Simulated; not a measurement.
# C2H7BFO: results and run times by method

C2H7BFO (SMILES CCB([OH2+])F) has 12 atoms, and is taken here with a charge of +1 and with spin multiplicity 3, which need not be its ground state. A run at the PBE0/def2-TZVPD level (254 basis functions) needed 20 s, on 2 threads of an Arm Neoverse V1. Every run below took under a minute.

Neighbour distances include: B–F 1.29 Å, B–O 1.50 Å, C–C 1.53 Å, B–C 1.53 Å. Single point, run with an electronic-structure code. Settings: def2-TZVPD (254 functions); unrestricted. PBE0 took 20 s on 2 threads of an Arm Neoverse V1. Result: energy −279.70667 hartree.

Another geometry was used too. Neighbour distances include: B–F 1.29 Å, B–O 1.44 Å, C–C 1.54 Å, B–C 1.55 Å. Single point, computed with an electronic-structure code. Settings: def2-SVP (105 functions); unrestricted; no search from other starts. r²SCAN-D4 took 3.6 s on 2 threads of an Arm Neoverse V1. Result: energy −279.53953 hartree.

The PBE0/def2-TZVPD run was launched with `dft run input.yaml --threads 2 --pin off --max-ram 4350MiB --events-out events.jsonl --progress --plain --runs-dir runs`.

Each time is the wall time of a single run on a host shared with other jobs, which makes it rough. The program was a development build of December 2026, and later builds may differ in speed. Unless noted, its times include a search for a lower state from other starts. Results belong to these settings; their convergence is not shown here.
